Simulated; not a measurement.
# C2H4FI at 4 levels of theory: results, times and hardware

C2H4FI (SMILES FCCI) has 8 atoms, and is taken here as neutral and with spin multiplicity 1. A run at the CCSD(T)/def2-SVP level (88 basis functions) finished in 14 s, on 1 thread of an Intel Xeon Platinum 8259CL (Cascade Lake). Every run below took under a minute.

Neighbour distances: C–I 2.15 Å, C–F 1.37 Å, C–C 1.51 Å, C–H 1.10 Å. Single points, run with an electronic-structure code. Settings: core potential. Each one ran with 1 thread of an Intel Xeon Platinum 8259CL (Cascade Lake).

| Method | Basis | Energy (hartree) | Correlation energy (hartree) | HOMO–LUMO gap (eV) | Dipole (D) | Wall time | Notes |
| --- | --- | --- | --- | --- | --- | --- | --- |
| PBE0 | def2-TZVPD (209 functions) | −476.06209 | – | 6.39 | 0.20 | 12 s | also forces |
| MP2 | def2-TZVPP (199 functions) | −475.32489 | −1.09265 | – | – | 8.4 s | 7 frozen orbitals |
| CCSD(T) | def2-SVP (88 functions) | −474.64351 | −0.63658 | – | – | 14 s | 7 frozen orbitals |

No ratio to PBE0/def2-TZVPD is drawn for MP2/def2-TZVPP or CCSD(T)/def2-SVP, since the runs differ in settings.

Another geometry was used too. Neighbour distances: C–I 2.15 Å, C–F 1.37 Å, C–C 1.51 Å, C–H 1.09 to 1.10 Å. Single point, computed with an electronic-structure code. Settings: def2-SVP (88 functions); no search from other starts; core potential. r²SCAN-D4 took 2.4 s on 1 thread of an Intel Xeon Platinum 8259CL (Cascade Lake). Result: energy −476.03880 hartree.

The CCSD(T)/def2-SVP run was launched with `dft run input.yaml --threads 1 --pin off --max-ram 2610MiB --events-out events.jsonl --progress --plain --runs-dir runs`.

Times are wall-clock times, each measured once on a shared host, where other jobs can slow it. The program was a development build of December 2026, and later builds may differ in speed. Unless noted, its times include a search for a lower state from other starts. The results hold for the settings shown, and need not be converged.
